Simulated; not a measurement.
# The cost of calculations on CH4BFN2

CH4BFN2 has 9 atoms, and is taken here with a charge of +1 and with spin multiplicity 2. A run at the B2PLYP/aug-cc-pVTZ level (322 basis functions) needed 2.3 min, on 2 threads of an Arm Neoverse V1.

Neighbour distances include: C–F 1.40 Å, C–N 1.41 to 1.60 Å, B–N 1.54 Å, B–C 1.74 Å. The geometry need not be a minimum. Single point, computed with an electronic-structure code. Settings: def2-SVP (90 functions); unrestricted. PBE-D3(BJ) took 4.3 s on 2 threads of an Arm Neoverse V1. Result: energy −273.70083 hartree.

Another geometry was used too. Neighbour distances include: C–F 1.31 Å, C–N 1.40 to 1.43 Å, B–N 1.38 Å, B–C 1.70 Å. The geometry need not be a minimum. Single point with forces, run with an electronic-structure code. Settings: aug-cc-pVTZ (322 functions); unrestricted. B2PLYP (5 frozen orbitals) took 2.3 min on 2 threads of an Arm Neoverse V1. Result: energy −274.22140 hartree.

The B2PLYP/aug-cc-pVTZ run was launched with `dft run in.yaml --threads 2 --pin off --events-out ev --progress --plain --max-ram 4352MiB`.

Each time is the wall time of a single run on a host shared with other jobs, which makes it rough. The times of the program are those of a development build of December 2026. Unless noted, its times include a search for a lower state from other starts. Results belong to these settings; their convergence is not shown here.
